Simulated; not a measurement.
Timings for C2H8CaSi: MP2 and CCSD(T)

C2H8CaSi has 12 atoms, and is taken here as neutral and with spin multiplicity 1. A run at the CCSD(T)/def2-SVP level (110 basis functions) finished in 11 s, on 2 threads of an Arm Neoverse V2.

Neighbour distances include: Ca–Si 3.09 Å, Ca–C 2.38 to 2.44 Å, Si–C 1.84 Å, Ca–H 2.52 Å. Single points, run with an electronic-structure code. Each run used 2 threads of an Arm Neoverse V2.

Method   Basis                       Energy (hartree)  Correlation energy (hartree)  Wall time  Notes
MP2      def2-TZVPP (252 functions)  −1046.79964       −0.71550                      6.0 s      12 frozen orbitals
CCSD(T)  def2-SVP (110 functions)    −1046.41563       −0.60839                      11 s       12 frozen orbitals

No cost ratio is given, since the runs differ in settings.

The CCSD(T)/def2-SVP run was launched with:
    dft run input.yaml --threads 2 --pin off --max-ram 4350MiB --events-out events.jsonl --progress --plain --runs-dir runs

Each time is the wall time of a single run on a host shared with other jobs, which makes it rough. The program was a development build of December 2026, and later builds may differ in speed. Unless noted, its times include a search for a lower state from other starts. Results belong to these settings; their convergence is not shown here.
